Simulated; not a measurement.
C3H11BSi at 11 levels of theory: results, times and hardware

C3H11BSi (SMILES CBCC[SiH3]) has 16 atoms, and is taken here as neutral and with spin multiplicity 1. A run at the CCSD(T)/def2-TZVPP level (320 basis functions) finished in 3.5 min, on 4 threads of an Intel Xeon 6975P-C (Granite Rapids). Every run below took under five minutes.

Neighbour distances include: Si–C 1.88 Å, C–C 1.55 Å, B–C 1.56 Å, Si–H 1.49 Å. Single points, computed with an electronic-structure code. Each one ran with 4 threads of an Intel Xeon 6975P-C (Granite Rapids).

Method     Basis                       Energy (hartree)  Correlation energy (hartree)  HOMO–LUMO gap (eV)  Dipole (D)  Wall time  Notes
LDA        def2-TZVPP (320 functions)  −432.70213        –                             4.80                –           1.1 s
revPBE-D4  def2-TZVPP (320 functions)  −435.25649        –                             5.05                –           1.6 s
B97M-V     def2-TZVPP (320 functions)  −435.27488        –                             5.66                –           5.5 s
r²SCAN-D4  def2-TZVPP (320 functions)  −435.20962        –                             5.62                0.65        3.0 s      also forces
HSE06-D4   def2-TZVPP (320 functions)  −435.00972        –                             6.45                –           2.5 s
LC-ωPBE    def2-TZVPP (320 functions)  −435.14938        –                             12.22               –           2.0 s
PBE0-D4    def2-TZVPP (320 functions)  −435.02736        –                             7.23                –           2.2 s
B2PLYP     def2-TZVPP (320 functions)  −435.06070        –                             –                   –           4.4 s      9 frozen orbitals
MP2        def2-QZVPP (628 functions)  −434.50868        −0.81028                      –                   –           23 s       9 frozen orbitals
RPA@PBE    def2-TZVPP (320 functions)  −434.99160        −1.36340                      –                   –           4.1 s      9 frozen orbitals
CCSD(T)    def2-TZVPP (320 functions)  −434.54489        −0.86254                      –                   –           3.5 min    9 frozen orbitals

With matching settings and hardware, B2PLYP/def2-TZVPP took about 4.2 times as long as LDA/def2-TZVPP, RPA@PBE/def2-TZVPP about 3.9 times and CCSD(T)/def2-TZVPP about 200 times. No ratio to LDA/def2-TZVPP is drawn for r²SCAN-D4/def2-TZVPP or MP2/def2-QZVPP, since the runs differ in settings.

The CCSD(T)/def2-TZVPP run was launched with:
    dft run in.yaml --threads 4 --pin off --events-out ev --progress --plain --max-ram 10444MiB

Times are wall-clock times, each measured once on a shared host, where other jobs can slow it. The program was a development build of December 2026, and later builds may differ in speed. Unless noted, its times include a search for a lower state from other starts. Results belong to these settings; their convergence is not shown here.
